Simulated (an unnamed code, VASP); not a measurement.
ScCd at 2 levels of theory: results, times and hardware

The system is a crystal of composition ScCd. A relaxation of cell and atoms at the r²SCAN level (2 atoms, 7×7×7 k mesh) needed 4.6 min in VASP, with 1 MPI rank on an Intel Xeon 6975P-C (Granite Rapids).

Starting cell: 2 atoms, space group F-43m, edges of 4.033 Å, angles of 60°, 23.19 Å³ per atom. Relaxation of cell and atoms, run with the unnamed code. Settings: plane waves to 420 eV with PAW; a 6×6×6 k mesh; no spin polarisation. PBE result: relaxed volume 34.26 Å³/atom, no gap.

Starting cell: 2 atoms, space group F-43m, edges of 4.335 Å, angles of 60°, 28.79 Å³ per atom. Relaxation of cell and atoms, computed with VASP 6.6.1. Settings: plane waves to 550 eV with PAW (Cd, Sc_sv); a 7×7×7 k mesh; no spin polarisation. r²SCAN took 4.6 min with 1 MPI rank on an Intel Xeon 6975P-C (Granite Rapids). Result: relaxed volume 33.75 Å³/atom, no gap.

The time of r²SCAN includes a first relaxation with PBE, which took 40 s.

Each step of the r²SCAN run was launched with:
    mpirun -np 1 vasp_std > vasp.out

Each time is the wall time of a single run on a host shared with other jobs, which makes it rough. The results hold for the settings shown, and need not be converged.
